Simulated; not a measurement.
# AgCd at 2 levels of theory: results, times and hardware

The system is a periodic cell of composition AgCd. A run at the r²SCAN level (4 atoms, 8×8×12 k mesh) finished in 62 s, on 1 thread of an Arm Neoverse V2. Every run below took under five minutes.

Cell: 4 atoms, edges of 5.028, 5.028 and 3.139 Å, angles of 90°, 90° and 101.9°, 19.41 Å³ per atom. Single points with forces and stress, computed with an electronic-structure code. Settings: an 8×8×12 k mesh; no spin polarisation. Each one ran with 1 thread of an Arm Neoverse V2.
- PBE (plane waves to 420 eV with PAW; also bands on a path, DOS, Bader charges, populations and fields on a grid): 93 s; no gap, pressure 0.0 GPa
- r²SCAN (plane waves to 500 eV with PAW): 62 s; no gap, pressure −2.9 GPa

No cost ratio is given, since the runs differ in settings.

The r²SCAN run was launched with `dft run input.yaml --threads 1 --pin off --max-ram 2560MiB --backend cpu --events-out ev --progress --plain --runs-dir out`.

Times are wall-clock times, each measured once on a shared host, where other jobs can slow it. The times of the program are those of a development build of December 2026. The results hold for the settings shown, and need not be converged.
